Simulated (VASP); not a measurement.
# How long does r²SCAN take for SiO2?

The system is a periodic cell of composition SiO2. A run at the r²SCAN level (24 atoms, 4×2×2 k mesh) took 6.2 min in VASP, with 1 MPI rank on an Intel Xeon Platinum 8488C (Sapphire Rapids). Every run below took under ten minutes.

Cell: 24 atoms, space group P1, edges of 4.185, 8.370 and 5.338 Å, angles of 90°, 7.79 Å³ per atom. Single point with forces, stress and fields on a grid, computed with VASP 6.6.1. Settings: plane waves to 520 eV with PAW (O, Si); a 4×2×2 k mesh; no spin polarisation. r²SCAN took 6.2 min with 1 MPI rank on an Intel Xeon Platinum 8488C (Sapphire Rapids). Result: gap 5.89 eV, pressure 2.6 GPa, largest force 5.186 eV/Å.

The forces show that the atoms are well away from equilibrium. The time of r²SCAN includes a first step with PBE, which took 1.9 min.

Cell: 24 atoms, space group P1, edges of 4.185, 8.370 and 5.338 Å, angles of 90°, 7.79 Å³ per atom. Its atoms' positions may differ from those above. Single point with forces and stress, run with VASP 6.6.1. Settings: plane waves to 520 eV with PAW (O, Si); a 4×2×2 k mesh; no spin polarisation. PBE took 2.3 min with 1 MPI rank on an Intel Xeon Platinum 8488C (Sapphire Rapids). Result: gap 5.23 eV, pressure 13.0 GPa, largest force 3.847 eV/Å.

The forces show that the atoms are well away from equilibrium.

Each step of the r²SCAN run was launched with `mpirun -np 1 vasp_std > vasp.out`.

Each time is the wall time of a single run on a host shared with other jobs, which makes it rough. Gaps are read on the k mesh, which can miss the band edges. The results hold for the settings shown, and need not be converged.
